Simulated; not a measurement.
# The cost of calculations on CuSi48C47

The system is a supercell of composition CuSi48C47 with a charge of +1 per cell. A run at the HSE06 level (96 atoms, 1×1×1 shifted k mesh) finished in 95 s, on one NVIDIA H100 GPU and 2 threads of an AMD EPYC 7R13 (Zen 3).

Cell: 96 atoms, edges of 9.234, 10.663 and 10.076 Å, angles of 90°, 10.33 Å³ per atom. Single point with forces, populations and analysis of states, computed with an electronic-structure code. Settings: plane waves to 420 eV with PAW; a 1×1×1 shifted k mesh; no spin polarisation; symmetry off. HSE06 took 95 s on one NVIDIA H100 GPU and 2 threads of an AMD EPYC 7R13 (Zen 3). Result: largest force 0.228 eV/Å.

At one k point in this cell, the results of HSE06 may be off.

Starting cell: 96 atoms, edges of 9.234, 10.663 and 10.076 Å, angles of 90°, 10.33 Å³ per atom. Its atoms' positions may differ from those above. Relaxation of the atoms, run with an electronic-structure code. Further output: populations. Settings: plane waves to 420 eV with PAW; a 1×1×1 shifted k mesh; no spin polarisation; symmetry off. PBEsol took 15 s on one NVIDIA GB200 GPU and 8 threads of an Arm Neoverse V2. Result: gap 0.53 eV.

The HSE06 run was launched with `dft run in.yaml --threads 2 --pin off --max-ram 30400MiB --runs-dir r --events-out ev --progress --plain --backend cuda --devices 0, --max-vram 18GiB`.

Each time is the wall time of a single run on a shared host, where other jobs can slow it. Other jobs may have used the GPU too. The program was a development build of December 2026, and later builds may differ in speed. Gaps lie between the cell's highest filled and lowest empty level on the k mesh. Results belong to these settings; their convergence is not shown here.
